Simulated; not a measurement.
Timings for As5O6: PBE, RPA@PBE and more

As5O6 has 11 atoms, and is taken here with a charge of +1 and with spin multiplicity 1. A run at the RPA@PBE/def2-SVP level (244 basis functions) needed 22 s, on 4 threads of an Arm Neoverse V2, building on an earlier run. Every run below took under a minute.

Neighbour distances: As–As 2.65 Å, As–O 1.72 to 1.93 Å. Single points, computed with an electronic-structure code. Settings: no search from other starts. Each run used 4 threads of an Arm Neoverse V2.

Method     Basis                      Energy (hartree)  Correlation energy (hartree)  HOMO–LUMO gap (eV)  Wall time  Notes
PBE-D4     def2-SVP (244 functions)   −11626.85410      –                             1.08                6.5 s      started from an earlier run
r²SCAN-D4  def2-TZVP (426 functions)  −11630.63093      –                             1.19                29 s       started from an earlier run; also forces
HF         STO-3G (120 functions)     −11489.44165      –                             8.19                3.1 s
PBE0-D4    def2-SVP (244 functions)   −11627.09946      –                             2.66                13 s       started from an earlier run
MP2        def2-SVP (244 functions)   −11620.51065      −2.21922                      –                   17 s       51 frozen orbitals; started from an earlier run
RPA@PBE    def2-SVP (244 functions)   −11621.27934      −3.20260                      –                   22 s       51 frozen orbitals; started from an earlier run

No ratio to PBE-D4/def2-SVP is drawn for the higher levels, because of different settings or a start from an earlier run.

The RPA@PBE/def2-SVP run was launched with:
    dft run in.yaml --threads 4 --pin off --events-out ev --progress --plain --max-ram 6963MiB

Times are wall-clock times, each measured once on a host shared with other jobs, which makes it rough. The program was a development build of December 2026, and later builds may differ in speed. Results belong to these settings; their convergence is not shown here.
